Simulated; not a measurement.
# CH7GeMgS: results and run times by method

CH7GeMgS has 11 atoms, and is taken here with a charge of +1 and with spin multiplicity 1. A run at the r²SCAN-D4/def2-SVP level (117 basis functions) finished in 2.0 s, on 2 threads of an Intel Xeon at 2.7 GHz. Every run below took under ten seconds.

Neighbour distances include: Ge–S 2.55 Å, Mg–Ge 3.23 Å, Ge–C 2.03 Å, S–H 1.34 Å. Single points, computed with an electronic-structure code. Hardware for each run: 2 threads of an Intel Xeon at 2.7 GHz.

| Method | Basis | Energy (hartree) | Wall time | Notes |
| --- | --- | --- | --- | --- |
| r²SCAN-D4 | def2-SVP (117 functions) | −2716.73743 | 2.0 s | no search from other starts |
| HF | STO-3G (48 functions) | −2683.33271 | 0.28 s |  |

No cost ratio is given, since the runs differ in settings.

The r²SCAN-D4/def2-SVP run was launched with `dft run input.yaml --threads 2 --pin off --max-ram 4350MiB --events-out events.jsonl --progress --plain --runs-dir runs`.

Each time is the wall time of a single run on a shared host, where other jobs can slow it. The program was a development build of December 2026, and later builds may differ in speed. Unless noted, its times include a search for a lower state from other starts. The results hold for the settings shown, and need not be converged.
